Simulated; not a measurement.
The cost of calculations on C2H5ClGe

C2H5ClGe (SMILES C=[CH][GeH2][Cl]) has 9 atoms, and is taken here as neutral and with spin multiplicity 1. A run at the CCSD(T)/def2-TZVPP level (222 basis functions) finished in 38 s, on 4 threads of an Intel Xeon Platinum 8488C (Sapphire Rapids). Every run below took under a minute.

Neighbour distances include: Ge–Cl 2.16 Å, Ge–C 1.93 Å, C–C 1.33 Å, Ge–H 1.54 Å. Single points, computed with an electronic-structure code. Hardware for each run: 4 threads of an Intel Xeon Platinum 8488C (Sapphire Rapids).

Method     Basis                       Energy (hartree)  Correlation energy (hartree)  HOMO–LUMO gap (eV)  Dipole (D)  Wall time  Notes
LDA        def2-TZVPP (222 functions)  −2611.07516       –                             5.39                –           0.65 s
revPBE-D4  def2-TZVPP (222 functions)  −2616.23088       –                             5.51                –           0.90 s
B97M-V     def2-TZVPP (222 functions)  −2615.97835       –                             5.97                –           3.1 s
r²SCAN-D4  def2-TZVPP (222 functions)  −2616.39227       –                             5.92                2.20        1.9 s      also forces
HSE06-D4   def2-TZVPP (222 functions)  −2615.96042       –                             6.85                –           1.6 s
LC-ωPBE    def2-TZVPP (222 functions)  −2616.02667       –                             12.72               –           1.3 s
PBE0-D4    def2-TZVPP (222 functions)  −2615.97297       –                             7.64                –           1.4 s
B2PLYP     def2-TZVPP (222 functions)  −2615.90749       –                             –                   –           2.5 s      16 frozen orbitals
MP2        def2-QZVPP (423 functions)  −2614.70874       −1.07357                      –                   –           11 s       16 frozen orbitals
RPA@PBE    def2-TZVPP (222 functions)  −2614.78104       −1.26321                      –                   –           2.2 s      16 frozen orbitals
CCSD(T)    def2-TZVPP (222 functions)  −2614.42167       −0.84461                      –                   –           38 s       16 frozen orbitals

With matching settings and hardware, B2PLYP/def2-TZVPP took about 0.79 times as long as B97M-V/def2-TZVPP, RPA@PBE/def2-TZVPP about 0.71 times and CCSD(T)/def2-TZVPP about 12 times. A ratio under one can come from fewer iterations or a quieter host. No ratio to B97M-V/def2-TZVPP is drawn for MP2/def2-QZVPP, since the runs differ in settings.

The CCSD(T)/def2-TZVPP run was launched with:
    dft run in.yaml --threads 4 --pin off --events-out ev --progress --plain --max-ram 10444MiB

Times are wall-clock times, each measured once on a shared host, where other jobs can slow it. The program was a development build of December 2026, and later builds may differ in speed. Unless noted, its times include a search for a lower state from other starts. Results belong to these settings; their convergence is not shown here.
